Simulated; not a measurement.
# What PBE and CCSD(T) cost for TiBrF3

TiBrF3 has 5 atoms, and is taken here as neutral and with spin multiplicity 1. A run at the CCSD(T)/def2-SVP level (105 basis functions) took 6.0 s, on 4 threads of an Intel Xeon 6975P-C (Granite Rapids), building on an earlier run. Every run below took under ten seconds.

Neighbour distances: Ti–Br 2.33 Å, Ti–F 1.72 Å. Single points, computed with an electronic-structure code. Settings: no search from other starts. Each run used 4 threads of an Intel Xeon 6975P-C (Granite Rapids).

| Method | Basis | Energy (hartree) | Correlation energy (hartree) | HOMO–LUMO gap (eV) | Wall time | Notes |
| --- | --- | --- | --- | --- | --- | --- |
| BLYP-D4 | def2-TZVP (186 functions) | −3723.64909 | – | 3.86 | 1.1 s | started from an earlier run |
| PBE-D4 | def2-TZVP (186 functions) | −3722.71801 | – | 3.94 | 1.0 s | started from an earlier run |
| r²SCAN-D4 | def2-TZVP (186 functions) | −3723.43427 | – | 4.29 | 2.1 s | started from an earlier run |
| HF | 6-31G (81 functions) | −3718.89599 | – | 12.69 | 0.45 s |  |
| HSE06-D4 | def2-TZVP (186 functions) | −3722.77998 | – | 5.35 | 1.9 s | started from an earlier run |
| PBE0-D4 | def2-TZVP (186 functions) | −3722.79540 | – | 6.13 | 2.1 s | started from an earlier run |
| ωB97M-V | def2-TZVP (186 functions) | −3723.29997 | – | 10.56 | 4.7 s | started from an earlier run |
| MP2 | def2-TZVP (186 functions) | −3720.95678 | −1.41473 | – | 1.9 s | 17 frozen orbitals; started from an earlier run |
| RPA@PBE | def2-TZVP (186 functions) | −3721.51474 | −2.10647 | – | 2.8 s | 17 frozen orbitals; started from an earlier run |
| CCSD(T) | def2-SVP (105 functions) | −3719.85593 | −1.13926 | – | 6.0 s | 17 frozen orbitals; started from an earlier run |

No ratio to PBE-D4/def2-TZVP is drawn for the higher levels, because of different settings or a start from an earlier run.

The CCSD(T)/def2-SVP run was launched with `dft run in.yaml --threads 4 --pin off --events-out ev --progress --plain --max-ram 3916MiB`.

Each time is the wall time of a single run on a host shared with other jobs, which makes it rough. The program was a development build of December 2026, and later builds may differ in speed. The results hold for the settings shown, and need not be converged.
